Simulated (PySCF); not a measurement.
# C6H12OSi: results and run times by method

C6H12OSi (SMILES CCO[SiH]1CC=CC1) has 20 atoms, and is taken here as neutral and with spin multiplicity 1. An NMR calculation at the PBE0/pcSseg-1 level (203 basis functions) finished in 33 s in PySCF, on 1 thread of an Arm Neoverse V1. Every run below took under a minute.

Neighbour distances include: Si–O 1.67 Å, Si–C 1.88 to 1.89 Å, C–O 1.41 Å, C–C 1.34 to 1.51 Å. NMR calculations, run with PySCF 2.14.0 (with in-house routines). Settings: pcSseg-1 (203 functions); density fitting. Each one ran with 1 thread of an Arm Neoverse V1.
- PBE: 48 s; mean C shielding 113.0 ppm, mean H shielding 28.24 ppm, HOMO–LUMO gap 5.44 eV
- PBE0 (also field gradients): 33 s; mean C shielding 117.9 ppm, mean H shielding 28.40 ppm, HOMO–LUMO gap 7.61 eV

No ratio is drawn from the two times, since the runs differ in settings.

Times are wall-clock times, each measured once on a host shared with other jobs, which makes it rough. Results belong to these settings; their convergence is not shown here.
